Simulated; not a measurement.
# How long does CCSD(T) take for C3H7BN2Si?

C3H7BN2Si (SMILES Bn1cncc1[SiH3]) has 14 atoms, and is taken here as neutral and with spin multiplicity 1. A run at the CCSD(T)/def2-SVP level (137 basis functions) took 56 s, on 2 threads of an Intel Xeon at 2.5 GHz (Skylake/Cascade Lake). Every run below took under a minute.

Neighbour distances include: Si–C 1.87 Å, C–N 1.30 to 1.41 Å, C–C 1.37 Å, B–N 1.42 Å. Single points, computed with an electronic-structure code. Hardware for each run: 2 threads of an Intel Xeon at 2.5 GHz (Skylake/Cascade Lake).
- MP2 (def2-TZVPP, 326 functions; 11 frozen orbitals): 36 s; energy −541.40534 hartree, correlation energy −1.09452 hartree
- CCSD(T) (def2-SVP, 137 functions; 11 frozen orbitals): 56 s; energy −540.91609 hartree, correlation energy −0.98730 hartree

No cost ratio is given, since the runs differ in settings.

Another geometry was used too. Neighbour distances include: Si–C 1.87 Å, C–N 1.29 to 1.40 Å, C–C 1.37 Å, B–N 1.41 Å. Single point, computed with an electronic-structure code. Settings: def2-SVP (137 functions); no search from other starts. r²SCAN-D4 took 7.9 s on 2 threads of an Intel Xeon at 2.5 GHz (Skylake/Cascade Lake). Result: energy −541.92991 hartree, HOMO–LUMO gap 3.85 eV.

The CCSD(T)/def2-SVP run was launched with `dft run input.yaml --threads 2 --pin off --max-ram 5220MiB --events-out events.jsonl --progress --plain --runs-dir runs`.

Times are wall-clock times, each measured once on a shared host, where other jobs can slow it. The times of the program are those of a development build of December 2026. Unless noted, its times include a search for a lower state from other starts. The results hold for the settings shown, and need not be converged.
